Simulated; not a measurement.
# What LDA and B97M-V cost for CH3BClNO

CH3BClNO has 8 atoms, and is taken here as neutral and with spin multiplicity 3, which need not be its ground state. A run at the B97M-V/ANO-RCC-VTZP level (196 basis functions) took 3.7 min, on 2 threads of an Arm Neoverse V1.

Neighbour distances include: B–Cl 1.74 Å, C–O 1.44 Å, B–O 1.39 Å, C–N 1.45 Å. Single points, computed with an electronic-structure code. Settings: unrestricted. Each run used 2 threads of an Arm Neoverse V1.

| Method | Basis | Energy (hartree) | Wall time | Notes |
| --- | --- | --- | --- | --- |
| LDA | cc-pVDZ (89 functions) | −651.68254 | 9.5 s |  |
| B97M-V | ANO-RCC-VTZP (196 functions) | −656.27709 | 3.7 min | density fitting |

No cost ratio is given, since the runs differ in settings.

The B97M-V/ANO-RCC-VTZP run was launched with `dft run in.yaml --threads 2 --pin off --events-out ev --progress --plain --max-ram 4352MiB`.

Each time is the wall time of a single run on a host shared with other jobs, which makes it rough. The times of the program are those of a development build of December 2026. Unless noted, its times include a search for a lower state from other starts. The results hold for the settings shown, and need not be converged.
